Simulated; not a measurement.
The cost of calculations on C5H13BO

C5H13BO (SMILES COB(C)C(C)C) has 20 atoms, and is taken here as neutral and with spin multiplicity 1. A run at the CCSD(T)/def2-SVP level (163 basis functions) took 61 s, on 4 threads of an Arm Neoverse V1. Every run below took under five minutes.

Neighbour distances include: C–O 1.42 Å, B–O 1.37 Å, C–C 1.53 to 1.54 Å, B–C 1.59 Å. Single points, run with an electronic-structure code. Each run used 4 threads of an Arm Neoverse V1.

Method   Basis                       Energy (hartree)  Correlation energy (hartree)  Wall time  Notes
MP2      def2-TZVPP (399 functions)  −297.84314        −1.22155                      12 s       7 frozen orbitals
CCSD(T)  def2-SVP (163 functions)    −297.40439        −1.11023                      61 s       7 frozen orbitals

No ratio is drawn from the two times, since the runs differ in settings.

Another geometry was used too. Neighbour distances include: C–O 1.40 Å, B–O 1.33 Å, C–C 1.53 to 1.54 Å, B–C 1.59 to 1.62 Å. Single point, run with an electronic-structure code. Settings: def2-SVP (163 functions); no search from other starts. r²SCAN-D4 took 2.0 s on 4 threads of an Arm Neoverse V1. Result: energy −298.08066 hartree.

The CCSD(T)/def2-SVP run was launched with:
    dft run input.yaml --threads 4 --pin off --max-ram 7830MiB --events-out events.jsonl --progress --plain --runs-dir runs

Times are wall-clock times, each measured once on a shared host, where other jobs can slow it. The times of the program are those of a development build of December 2026. Unless noted, its times include a search for a lower state from other starts. Results belong to these settings; their convergence is not shown here.
